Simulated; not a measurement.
# Timings for In2SbAs: PBE and r²SCAN

The system is a periodic cell of composition In2SbAs. A run at the r²SCAN level (128 atoms, 1×1×1 k mesh) finished in 28 s, on one NVIDIA GB300 GPU and 8 threads of an Arm Neoverse V2. Every run below took under a minute.

Cell: 128 atoms, space group P1, edges of 17.826 Å, angles of 60°, 31.29 Å³ per atom. Single points with forces, populations and analysis of states, computed with an electronic-structure code. Settings: a 1×1×1 k mesh; no spin polarisation. Hardware for each run: one NVIDIA GB300 GPU and 8 threads of an Arm Neoverse V2.
- PBE (plane waves to 420 eV with PAW): 14 s; gap 0.02 eV, largest force 0.136 eV/Å
- r²SCAN (plane waves to 500 eV with PAW): 28 s; gap 0.02 eV, largest force 0.144 eV/Å

No ratio is drawn from the two times, since the runs differ in settings.

The r²SCAN run was launched with `dft run in.yaml --threads 8 --pin off --max-ram 118750MiB --runs-dir r --events-out ev --progress --plain --backend cuda --devices 0,`.

Times are wall-clock times, each measured once on a host shared with other jobs, which makes it rough. Other jobs may have used the GPU too. The program was a development build of December 2026, and later builds may differ in speed. Gaps are read on the k mesh, which can miss the band edges. The results hold for the settings shown, and need not be converged.
